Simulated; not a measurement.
# C2Ta2 at 4 levels of theory: results, times and hardware

C2Ta2 has 4 atoms, and is taken here with a charge of +1 and with spin multiplicity 2. A run at the RPA@PBE0/def2-TZVPD level (160 basis functions) finished in 45 s, on 4 threads of an Arm Neoverse V2. Every run below took under a minute.

Neighbour distances: Ta–Ta 2.53 Å, Ta–C 1.93 Å. Single points, run with an electronic-structure code. Settings: unrestricted; core potential. Hardware for each run: 4 threads of an Arm Neoverse V2.

| Method | Basis | Energy (hartree) | Correlation energy (hartree) | Wall time | Notes |
| --- | --- | --- | --- | --- | --- |
| PBE-D4 | def2-TZVP (142 functions) | −189.81435 | – | 2.3 s | no search from other starts; started from an earlier run |
| r²SCAN-D4 | def2-TZVP (142 functions) | −189.83526 | – | 6.5 s | no search from other starts; started from an earlier run |
| PBE0-D4 | def2-TZVP (142 functions) | −189.69879 | – | 3.3 s | no search from other starts; started from an earlier run |
| RPA@PBE0 | def2-TZVPD (160 functions) | −189.29317 | −1.28684 | 45 s | 2 frozen orbitals; density fitting |

No ratio to PBE-D4/def2-TZVP is drawn for r²SCAN-D4/def2-TZVP, PBE0-D4/def2-TZVP or RPA@PBE0/def2-TZVPD, because of different settings or a start from an earlier run.

The RPA@PBE0/def2-TZVPD run was launched with `dft run in.yaml --threads 4 --pin off --events-out ev --progress --plain --max-ram 3916MiB`.

Times are wall-clock times, each measured once on a host shared with other jobs, which makes it rough. The times of the program are those of a development build of December 2026. Unless noted, its times include a search for a lower state from other starts. Results belong to these settings; their convergence is not shown here.
